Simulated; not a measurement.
# What HF and r²SCAN cost for CKLiO2

CKLiO2 has 5 atoms, and is taken here as neutral and with spin multiplicity 1. A run at the r²SCAN-D4/def2-SVP level (75 basis functions) needed 3.3 s, on 1 thread of an Arm Neoverse V1.

Neighbour distances: K–Li 2.86 Å, C–O 1.14 Å, Li–O 2.31 to 2.35 Å, Li–C 2.04 Å. Single points, run with an electronic-structure code. Hardware for each run: 1 thread of an Arm Neoverse V1.
- r²SCAN-D4 (def2-SVP, 75 functions; no search from other starts): 3.3 s; energy −795.61057 hartree
- HF (STO-3G, 33 functions): 0.20 s; energy −785.47476 hartree

No ratio is drawn from the two times, since the runs differ in settings.

The r²SCAN-D4/def2-SVP run was launched with `dft run input.yaml --threads 1 --pin off --max-ram 2610MiB --events-out events.jsonl --progress --plain --runs-dir runs`.

Each time is the wall time of a single run on a shared host, where other jobs can slow it. The program was a development build of December 2026, and later builds may differ in speed. Unless noted, its times include a search for a lower state from other starts. Results belong to these settings; their convergence is not shown here.
